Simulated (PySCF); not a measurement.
# What mPW1PW91 and PBE0 cost for C5H9BrO

C5H9BrO (SMILES CC(Br)C1COC1) has 16 atoms, and is taken here as neutral and with spin multiplicity 1. An NMR calculation at the PBE0/pcSseg-1 level (188 basis functions) needed 38 s in PySCF, on 1 thread of an Intel Xeon Platinum 8259CL (Cascade Lake). Every run below took under a minute.

Neighbour distances: C–Br 1.98 Å, C–O 1.43 Å, C–C 1.51 to 1.54 Å, C–H 1.09 Å. NMR calculations, run with PySCF 2.14.0 (with in-house routines). Settings: density fitting. Hardware for each run: 1 thread of an Intel Xeon Platinum 8259CL (Cascade Lake).
- PBE0 (pcSseg-1, 188 functions; also field gradients): 38 s; mean C shielding 127.7 ppm, mean H shielding 28.29 ppm, HOMO–LUMO gap 7.19 eV
- mPW1PW91 (def2-SVP, 161 functions; also fields on a grid): 35 s; mean C shielding 140.9 ppm, mean H shielding 28.67 ppm, HOMO–LUMO gap 7.32 eV

No cost ratio is given, since the runs differ in settings.

Times are wall-clock times, each measured once on a host shared with other jobs, which makes it rough. The results hold for the settings shown, and need not be converged.
